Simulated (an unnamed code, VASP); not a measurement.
# What PBE and r²SCAN cost for NbAg3

The system is a crystal of composition NbAg3. A run at the r²SCAN level (4 atoms, 8×8×8 k mesh) took 4.1 min in VASP, with 1 MPI rank on an Intel Xeon Platinum 8375C (Ice Lake).

Starting cell: 4 atoms, space group Pm-3m, edges of 5.313 Å, angles of 90°, 37.49 Å³ per atom. Relaxation of cell and atoms, computed with the unnamed code. Further output: fields on a grid. Settings: plane waves to 420 eV with PAW; a 10×10×10 k mesh; no spin polarisation; PBE. Result: relaxed volume 37.10 Å³/atom, no gap.

Another cell: 4 atoms, space group Pm-3m, edges of 4.098 Å, angles of 90°, 17.21 Å³ per atom. Single point with fields on a grid, computed with VASP 6.6.1. Settings: plane waves to 520 eV with PAW (Ag, Nb_sv); an 8×8×8 k mesh; no spin polarisation. r²SCAN took 4.1 min with 1 MPI rank on an Intel Xeon Platinum 8375C (Ice Lake). Result: no gap, pressure 5.0 GPa.

The time of r²SCAN includes a first step with PBE, which took 52 s. A busy host probably lengthened the run of r²SCAN.

Each step of the r²SCAN run was launched with `mpirun -np 1 vasp_std > vasp.out`.

Each time is the wall time of a single run on a shared host, where other jobs can slow it. The unnamed code was a development build of December 2026. The results hold for the settings shown, and need not be converged.
